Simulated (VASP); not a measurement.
# The cost of calculations on Zr8O16

The system is a supercell of composition Zr8O16 with a charge of +1 per cell. A run at the r²SCAN+U level (24 atoms, 3×3×3 k mesh) needed 15 min in VASP, on one NVIDIA H100 GPU and 4 MPI ranks on an AMD EPYC 7R13 (Zen 3).

Cell: 24 atoms, edges of 7.299 Å, angles of 60°, 11.46 Å³ per atom. Single point with forces, stress and populations, run with VASP 6.6.1. Settings: plane waves to 580 eV with PAW (O, Zr_sv); a 3×3×3 k mesh; spin-polarised; symmetry off. r²SCAN+U (U = 8.86 eV on O) took 15 min on one NVIDIA H100 GPU and 4 MPI ranks on an AMD EPYC 7R13 (Zen 3). Result: no gap, largest force 1.533 eV/Å, net moment 1.00 μB.

The forces show that the atoms are well away from equilibrium. The time of r²SCAN+U includes a first step with PBE, which took 6.2 min. A busy host probably lengthened the run of r²SCAN+U.

Another structure of this composition: 24 atoms, edges of 7.212 Å, angles of 60°, 11.05 Å³ per atom. Single point with forces, stress and populations, computed with VASP 6.6.1. Settings: plane waves to 520 eV with PAW (O, Zr_sv); a 3×3×3 k mesh; spin-polarised; symmetry off. PBE+U (U = 6.55 eV on O) took 8.7 min on one NVIDIA H100 GPU and 4 MPI ranks on an AMD EPYC 7R13 (Zen 3). Result: no gap, largest force 3.068 eV/Å, net moment 0.11 μB.

The forces show that the atoms are well away from equilibrium.

Each step of the r²SCAN+U run was launched with `mpirun -np 4 vasp_std > vasp.out`.

Times are wall-clock times, each measured once on a shared host, where other jobs can slow it. Other jobs may have used the GPU too. Results belong to these settings; their convergence is not shown here.
